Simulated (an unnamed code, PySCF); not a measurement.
# What r²SCAN and CCSD(T) cost for C3H10GeO2

C3H10GeO2 (SMILES CC[O][GeH2][O]C) has 16 atoms, and is taken here as neutral and with spin multiplicity 1. A run at the CCSD(T)/def2-SVP level (152 basis functions) took 37 s in the unnamed code, on 4 threads of an Arm Neoverse V2.

Neighbour distances include: Ge–O 1.80 Å, C–O 1.42 to 1.43 Å, C–C 1.52 Å, Ge–H 1.55 Å. Single points, computed with the unnamed code. Hardware for each run: 4 threads of an Arm Neoverse V2.

| Method | Basis | Energy (hartree) | Correlation energy (hartree) | Wall time | Notes |
| --- | --- | --- | --- | --- | --- |
| MP2 | def2-TZVPP (343 functions) | −2345.91392 | −1.26205 | 9.3 s | 14 frozen orbitals |
| CCSD(T) | def2-SVP (152 functions) | −2345.18822 | −1.11981 | 37 s | 14 frozen orbitals |

No cost ratio is given, since the runs differ in settings.

Another geometry was used too. Neighbour distances include: Ge–O 1.77 to 1.78 Å, C–O 1.40 Å, C–C 1.52 Å, Ge–H 1.53 to 1.55 Å. TDDFT calculation with polarisability, run with PySCF 2.14.0 (with in-house routines). Settings: def2-SVPD (224 functions); density fitting; continuum solvent, benzene; CAM-B3LYP (6 singlets). Result: lowest singlet excitation 7.23 eV, HOMO–LUMO gap 10.53 eV.

Another geometry was used too. Neighbour distances include: Ge–O 1.75 to 1.76 Å, C–O 1.41 to 1.42 Å, C–C 1.52 Å, Ge–H 1.50 Å. Single point, computed with the unnamed code. Settings: def2-SVP (152 functions); no search from other starts. r²SCAN-D4 took 2.2 s on 4 threads of an Arm Neoverse V2. Result: energy −2347.17825 hartree.

The CCSD(T)/def2-SVP run was launched with `dft run input.yaml --threads 4 --pin off --max-ram 7830MiB --events-out events.jsonl --progress --plain --runs-dir runs`.

Times are wall-clock times, each measured once on a host shared with other jobs, which makes it rough. The unnamed code was a development build of December 2026, and later builds may differ in speed. Unless noted, its times include a search for a lower state from other starts. The results hold for the settings shown, and need not be converged.
